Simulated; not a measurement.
# How long does revPBE0 take for C5H8AlFO3?

C5H8AlFO3 has 18 atoms, and is taken here as neutral and with spin multiplicity 3, which need not be its ground state. A run at the revPBE0-D3(BJ)-ATM/pcseg-2 level (416 basis functions) needed 10 s, on one NVIDIA H100 GPU and 4 threads of an AMD EPYC 7R13 (Zen 3). Every run below took under a minute.

Neighbour distances include: Al–F 1.53 Å, Al–O 1.56 to 2.21 Å, C–O 1.15 to 1.61 Å, C–C 1.11 to 1.86 Å. No bond of normal length joins C5H5AlFO3, H, H and H, which come within 1.23 Å. The geometry need not be a minimum. Single point, run with an electronic-structure code. Settings: pcseg-2 (416 functions); unrestricted. revPBE0-D3(BJ)-ATM took 10 s on one NVIDIA H100 GPU and 4 threads of an AMD EPYC 7R13 (Zen 3). Result: energy −762.41467 hartree.

Another geometry was used too. Neighbour distances include: Al–F 1.64 Å, Al–O 1.67 to 1.82 Å, C–O 1.27 to 1.30 Å, C–C 1.36 to 1.53 Å. The geometry need not be a minimum. Single point, run with an electronic-structure code. Settings: 6-31G* (160 functions); unrestricted. r²SCAN0 took 33 s on 4 threads of an AMD EPYC 7R13 (Zen 3). Result: energy −762.99638 hartree.

The revPBE0-D3(BJ)-ATM/pcseg-2 run was launched with `dft run in.yaml --threads 4 --pin off --events-out ev --progress --plain --max-ram 66560MiB --backend cuda --devices 0, --max-vram 37GiB`.

Each time is the wall time of a single run on a shared host, where other jobs can slow it. Other jobs may have used the GPU too. The times of the program are those of a development build of December 2026. Unless noted, its times include a search for a lower state from other starts. Results belong to these settings; their convergence is not shown here.
